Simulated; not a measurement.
# C5H10F2O at 2 levels of theory: results, times and hardware

C5H10F2O (SMILES COC(C)CC(F)F) has 18 atoms, and is taken here as neutral and with spin multiplicity 1. A run at the r²SCAN-D4/def2-SVP level (162 basis functions) finished in 2.4 s, on 4 threads of an Arm Neoverse V1. Every run below took under ten seconds.

Neighbour distances: C–F 1.36 Å, C–O 1.40 to 1.42 Å, C–C 1.52 to 1.53 Å, C–H 1.09 to 1.10 Å. Single points, run with an electronic-structure code. Each one ran with 4 threads of an Arm Neoverse V1.

| Method | Basis | Energy (hartree) | Wall time | Notes |
| --- | --- | --- | --- | --- |
| r²SCAN-D4 | def2-SVP (162 functions) | −470.85522 | 2.4 s | no search from other starts |
| HF | STO-3G (50 functions) | −462.78337 | 0.24 s |  |

No cost ratio is given, since the runs differ in settings.

The r²SCAN-D4/def2-SVP run was launched with `dft run input.yaml --threads 4 --pin off --max-ram 7830MiB --events-out events.jsonl --progress --plain --runs-dir runs`.

Each time is the wall time of a single run on a host shared with other jobs, which makes it rough. The program was a development build of December 2026, and later builds may differ in speed. Unless noted, its times include a search for a lower state from other starts. The results hold for the settings shown, and need not be converged.
